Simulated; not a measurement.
How long does CCSD(T) take for CHSSi2?

CHSSi2 (SMILES C1=[S+][Si]#[Si]1) has 5 atoms, and is taken here with a charge of +1 and with spin multiplicity 1. A run at the CCSD(T)/def2-TZVP level (148 basis functions) needed 33 s, on 1 thread of an Intel Xeon 6975P-C (Granite Rapids). Every run below took under a minute.

Neighbour distances include: Si–S 2.15 Å, Si–Si 2.61 Å, C–S 1.78 Å, Si–C 1.79 Å. Single points, computed with an electronic-structure code. Hardware for each run: 1 thread of an Intel Xeon 6975P-C (Granite Rapids).

Method   Basis                       Energy (hartree)  Correlation energy (hartree)  HOMO–LUMO gap (eV)  Wall time  Notes
PBE0     def2-TZVPD (178 functions)  −1015.16477       –                             3.97                12 s       also forces
CCSD(T)  def2-TZVP (148 functions)   −1014.13300       −0.57622                      –                   33 s       16 frozen orbitals

No cost ratio is given, since the runs differ in settings.

Another geometry was used too. Neighbour distances include: Si–S 2.20 Å, Si–Si 2.41 Å, C–S 1.73 Å, Si–C 1.83 Å. Single point, computed with an electronic-structure code. Settings: def2-SVP (73 functions); no search from other starts. r²SCAN-D4 took 2.1 s on 1 thread of an Intel Xeon 6975P-C (Granite Rapids). Result: energy −1015.09040 hartree.

The CCSD(T)/def2-TZVP run was launched with:
    dft run input.yaml --threads 1 --pin off --max-ram 2610MiB --events-out events.jsonl --progress --plain --runs-dir runs

Each time is the wall time of a single run on a shared host, where other jobs can slow it. The times of the program are those of a development build of December 2026. Unless noted, its times include a search for a lower state from other starts. Results belong to these settings; their convergence is not shown here.
